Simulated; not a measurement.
# CH5FOSeSi at 2 levels of theory: results, times and hardware

CH5FOSeSi (SMILES CO[SiH](F)[SeH]) has 10 atoms, and is taken here as neutral and with spin multiplicity 3, which need not be its ground state. A run at the PBE0/aug-pcseg-2 level (362 basis functions) needed 21 s, on 4 threads of an Intel Xeon Platinum 8488C (Sapphire Rapids). Every run below took under a minute.

Neighbour distances include: Si–Se 2.26 Å, Si–F 1.59 Å, Si–O 1.62 Å, C–O 1.41 Å. Single points, computed with an electronic-structure code. Settings: unrestricted. Hardware for each run: 4 threads of an Intel Xeon Platinum 8488C (Sapphire Rapids).

| Method | Basis | Energy (hartree) | Dipole (D) | Wall time | Notes |
| --- | --- | --- | --- | --- | --- |
| PBE | 6-31G (77 functions) | −2905.86563 | – | 0.65 s | no search from other starts |
| PBE0 | aug-pcseg-2 (362 functions) | −2929.45817 | 2.52 | 21 s | scalar-relativistic; also forces |

No cost ratio is given, since the runs differ in settings.

The PBE0/aug-pcseg-2 run was launched with `dft run in.yaml --threads 4 --pin off --events-out ev --progress --plain --max-ram 10444MiB`.

Times are wall-clock times, each measured once on a shared host, where other jobs can slow it. The times of the program are those of a development build of December 2026. Unless noted, its times include a search for a lower state from other starts. The results hold for the settings shown, and need not be converged.
